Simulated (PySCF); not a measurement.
# The cost of calculations on C7H12OSi

C7H12OSi (SMILES C=CC1CO[SiH2]C1C=C) has 21 atoms, and is taken here as neutral and with spin multiplicity 1. An NMR calculation at the PBE0/6-31G* level (154 basis functions) finished in 26 s in PySCF, on 1 thread of an Arm Neoverse V1.

Neighbour distances include: Si–O 1.63 Å, Si–C 1.92 Å, C–O 1.41 Å, C–C 1.32 to 1.54 Å. NMR calculations, run with PySCF 2.14.0 (with in-house routines). Settings: 6-31G* (154 functions); density fitting. Each run used 1 thread of an Arm Neoverse V1.
- BHandHLYP: 25 s; mean C shielding 105.3 ppm, mean H shielding 28.04 ppm, HOMO–LUMO gap 9.21 eV
- PBE0: 26 s; mean C shielding 104.8 ppm, mean H shielding 27.69 ppm, HOMO–LUMO gap 7.20 eV

Each time is the wall time of a single run on a host shared with other jobs, which makes it rough. The results hold for the settings shown, and need not be converged.
